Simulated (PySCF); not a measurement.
# The cost of calculations on C6H11PS

C6H11PS (SMILES S=P12CCC(CC1)C2) has 19 atoms, and is taken here as neutral and with spin multiplicity 1. An NMR calculation at the PBE0/pcSseg-1 level (205 basis functions) needed 31 s in PySCF, on 1 thread of an Arm Neoverse V2. Every run below took under a minute.

Neighbour distances: P–S 1.94 Å, C–P 1.84 Å, C–C 1.53 to 1.55 Å, C–H 1.10 Å. NMR calculations, computed with PySCF 2.14.0 (with in-house routines). Settings: pcSseg-1 (205 functions); density fitting. Each run used 1 thread of an Arm Neoverse V2.
- CAM-B3LYP: 45 s; mean C shielding 149.4 ppm, mean H shielding 29.90 ppm, HOMO–LUMO gap 9.03 eV
- PBE0 (continuum solvent, chloroform): 31 s; mean C shielding 151.6 ppm, mean H shielding 29.63 ppm, HOMO–LUMO gap 7.49 eV

No ratio is drawn from the two times, since the runs differ in settings.

Times are wall-clock times, each measured once on a shared host, where other jobs can slow it. Results belong to these settings; their convergence is not shown here.
